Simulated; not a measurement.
# C4H4N2O: results and run times by method

C4H4N2O (SMILES O=Cc1ccn[nH]1) has 11 atoms, and is taken here as neutral and with spin multiplicity 1. A run at the CCSD(T)/def2-SVP level (118 basis functions) needed 29 s, on 2 threads of an Arm Neoverse V1.

Neighbour distances include: C–O 1.21 Å, N–N 1.33 Å, C–N 1.34 to 1.36 Å, C–C 1.39 to 1.46 Å. Single points, computed with an electronic-structure code. Each run used 2 threads of an Arm Neoverse V1.

| Method | Basis | Energy (hartree) | Correlation energy (hartree) | Wall time | Notes |
| --- | --- | --- | --- | --- | --- |
| MP2 | def2-TZVPP (273 functions) | −338.91352 | −1.26077 | 12 s | 7 frozen orbitals |
| CCSD(T) | def2-SVP (118 functions) | −338.36020 | −1.09521 | 29 s | 7 frozen orbitals |

No cost ratio is given, since the runs differ in settings.

Another geometry was used too. Neighbour distances include: C–O 1.20 Å, N–N 1.32 Å, C–N 1.32 to 1.36 Å, C–C 1.39 to 1.45 Å. Single point, computed with an electronic-structure code. Settings: def2-SVP (118 functions); no search from other starts. r²SCAN-D4 took 2.8 s on 2 threads of an Arm Neoverse V1. Result: energy −339.09266 hartree, HOMO–LUMO gap 3.70 eV.

The CCSD(T)/def2-SVP run was launched with `dft run input.yaml --threads 2 --pin off --max-ram 5220MiB --events-out events.jsonl --progress --plain --runs-dir runs`.

Times are wall-clock times, each measured once on a host shared with other jobs, which makes it rough. The program was a development build of December 2026, and later builds may differ in speed. Unless noted, its times include a search for a lower state from other starts. The results hold for the settings shown, and need not be converged.
